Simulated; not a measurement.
# What PBE and PBE0 cost for C3H6BCl

C3H6BCl (SMILES BC(Cl)C=C) has 11 atoms, and is taken here as neutral and with spin multiplicity 1. A geometry optimisation at the PBE0-D4/def2-TZVP level (197 basis functions) took 86 s, on 4 threads of an Intel Xeon 6975P-C (Granite Rapids).

Neighbour distances at the start include: C–Cl 1.83 Å, C–C 1.34 to 1.50 Å, B–C 1.57 Å, C–H 1.10 to 1.12 Å. Geometry optimisation, computed with an electronic-structure code. Settings: def2-TZVP (197 functions). PBE0-D4 took 86 s on 4 threads of an Intel Xeon 6975P-C (Granite Rapids). Result: energy −602.66945 hartree, dipole 1.41 D.

Neighbour distances at the start include: C–Cl 1.77 Å, C–C 1.28 to 1.54 Å, B–C 1.53 Å, C–H 1.05 to 1.15 Å. Geometry optimisation, computed with an electronic-structure code. Settings: def2-SVP (104 functions). PBE-D4 took 9.5 s on 4 threads of an Intel Xeon 6975P-C (Granite Rapids). Result: energy −602.27863 hartree, dipole 1.66 D.

The PBE0-D4/def2-TZVP run was launched with `dft run in.yaml --threads 4 --pin off --events-out ev --progress --plain --max-ram 10444MiB`.

Each time is the wall time of a single run on a shared host, where other jobs can slow it. The program was a development build of December 2026, and later builds may differ in speed. Unless noted, its times include a search for a lower state from other starts. Results belong to these settings; their convergence is not shown here.
